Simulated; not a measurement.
Be2Se2 at 11 levels of theory: results, times and hardware

Be2Se2 has 4 atoms, and is taken here as neutral and with spin multiplicity 5, which need not be its ground state. A run at the CCSD(T)/def2-TZVPP level (134 basis functions) took 17 s, on 4 threads of an Arm Neoverse V2, building on an earlier run. Every run below took under a minute.

Neighbour distances: Be–Se 2.30 Å. Single points, run with an electronic-structure code. Settings: unrestricted; no search from other starts; started from an earlier run. Each run used 4 threads of an Arm Neoverse V2.

Method      Basis                       Energy (hartree)  Correlation energy (hartree)  Wall time  Notes
LDA         def2-TZVP (134 functions)   −4825.24994       –                             1.9 s
PBE-D4      def2-TZVP (134 functions)   −4831.73456       –                             7.5 s
r²SCAN-D4   def2-TZVP (134 functions)   −4832.47727       –                             10 s
HF          def2-TZVP (134 functions)   −4828.94639       –                             1.4 s
PBE0-D4     def2-TZVP (134 functions)   −4831.90108       –                             4.3 s
r²SCAN0-D4  def2-TZVP (134 functions)   −4832.46804       –                             9.5 s
r²SCANh-D4  def2-TZVP (134 functions)   −4832.47322       –                             7.0 s
B2PLYP      def2-TZVP (134 functions)   −4831.72822       –                             4.3 s      18 frozen orbitals
MP2         def2-TZVP (134 functions)   −4829.52773       −0.58134                      1.7 s      18 frozen orbitals
RPA@PBE     def2-TZVP (134 functions)   −4829.86659       −1.03248                      7.5 s      18 frozen orbitals
CCSD(T)     def2-TZVPP (134 functions)  −4829.57913       −0.63274                      17 s       18 frozen orbitals

No ratio to PBE-D4/def2-TZVP is drawn for the higher levels, because of different settings or a start from an earlier run.

The CCSD(T)/def2-TZVPP run was launched with:
    dft run in.yaml --threads 4 --pin off --events-out ev --progress --plain --max-ram 3916MiB

Times are wall-clock times, each measured once on a shared host, where other jobs can slow it. The times of the program are those of a development build of December 2026. Results belong to these settings; their convergence is not shown here.
